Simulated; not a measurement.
What PBE and HSE06 cost for Ga16AlO24

The system is a supercell of composition Ga16AlO24 with a charge of +1 per cell. A run at the HSE06 level (41 atoms, 1×1×1 shifted k mesh) needed 50 s, on 8 threads of an Intel Xeon Platinum 8488C (Sapphire Rapids), building on an earlier run. Every run below took under a minute.

Cell: 41 atoms, edges of 5.399, 10.798 and 10.798 Å, angles of 55.9°, 9.82 Å³ per atom. Single points with forces, run with an electronic-structure code. Settings: a 1×1×1 shifted k mesh; no spin polarisation. Each one ran with 8 threads of an Intel Xeon Platinum 8488C (Sapphire Rapids).

Method  Basis                         Gap (eV)  Largest force (eV/Å)  Wall time  Notes
PBE     PAW (an earlier set), 550 eV  2.22      0.011                 6.7 s
r²SCAN  PAW (an earlier set), 500 eV  2.31      0.164                 7.8 s
HSE06   PAW (an earlier set), 420 eV  2.74      0.206                 50 s       started from an earlier run; also populations and analysis of states

No ratio to PBE is drawn for r²SCAN or HSE06, since the runs differ in settings. At one k point in this cell, the results of HSE06 may be off.

The HSE06 run was launched with:
    dft run input.yaml --threads 8 --pin off --max-ram 18841MiB --backend cpu --events-out ev --progress --plain --runs-dir out

Each time is the wall time of a single run on a shared host, where other jobs can slow it. The times of the program are those of a development build of December 2026. Gaps lie between the cell's highest filled and lowest empty level on the k mesh. The 1×1×1 mesh is coarse, and a denser one would cost more. Results belong to these settings; their convergence is not shown here.
